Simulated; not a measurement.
# The cost of calculations on Yb2NbP3

The system is a crystal of composition Yb2NbP3. A run at the r²SCAN level (6 atoms, 12×12×4 k mesh) finished in 2.4 min, on 1 thread of an Arm Neoverse N1. Every run below took under five minutes.

Starting cell: 6 atoms, space group P-3m1, edges of 3.810, 3.810 and 9.340 Å, angles of 90°, 90° and 120°, 19.57 Å³ per atom. Relaxation of cell and atoms, run with an electronic-structure code. Settings: plane waves to 420 eV with PAW; a 5×5×2 k mesh; no spin polarisation. PBE took 39 s on 1 thread of an Arm Neoverse N1. Result: relaxed volume 19.58 Å³/atom, no gap.

Another cell: 6 atoms, space group P-3m1, edges of 3.781, 3.781 and 9.474 Å, angles of 90°, 90° and 120°, 19.55 Å³ per atom. Single point with forces and stress, computed with an electronic-structure code. Settings: plane waves to 500 eV with PAW; a 12×12×4 k mesh; no spin polarisation. r²SCAN took 2.4 min on 1 thread of an Arm Neoverse N1. Result: no gap, pressure −0.4 GPa, largest force 0.105 eV/Å.

The r²SCAN run was launched with `dft run input.yaml --threads 1 --pin off --max-ram 2560MiB --backend cpu --events-out ev --progress --plain --runs-dir out`.

Each time is the wall time of a single run on a host shared with other jobs, which makes it rough. The program was a development build of December 2026, and later builds may differ in speed. The results hold for the settings shown, and need not be converged.
